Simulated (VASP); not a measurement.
# ZnIn2S4 at 2 levels of theory: results, times and hardware

The system is a crystal of composition ZnIn2S4. A run at the r²SCAN level (14 atoms, 5×5×5 k mesh) finished in 30 min in VASP, with 1 MPI rank on an Intel Xeon Platinum 8375C (Ice Lake).

Cell: 14 atoms, space group Fd-3m, edges of 7.603 Å, angles of 60°, 22.20 Å³ per atom. Single points with forces, stress and field gradients, computed with VASP 6.6.1. Settings: a 5×5×5 k mesh; no spin polarisation.
- PBE (plane waves to 520 eV with PAW (In_d, S, Zn)): 13 min with 1 MPI rank on an Intel Xeon Platinum 8488C (Sapphire Rapids); gap 1.11 eV, pressure −0.2 GPa, largest force 0.003 eV/Å
- r²SCAN (plane waves to 440 eV with PAW (In_d, S, Zn)): 30 min with 1 MPI rank on an Intel Xeon Platinum 8375C (Ice Lake); gap 1.69 eV, pressure −2.3 GPa, largest force 0.028 eV/Å

No cost ratio is given, since the runs differ in hardware and settings. The time of r²SCAN includes a first step with PBE, which took 5.7 min.

Each step of the r²SCAN run was launched with `mpirun -np 1 vasp_std > vasp.out`.

Each time is the wall time of a single run on a shared host, where other jobs can slow it. Gaps are read on the k mesh, which can miss the band edges. Results belong to these settings; their convergence is not shown here.
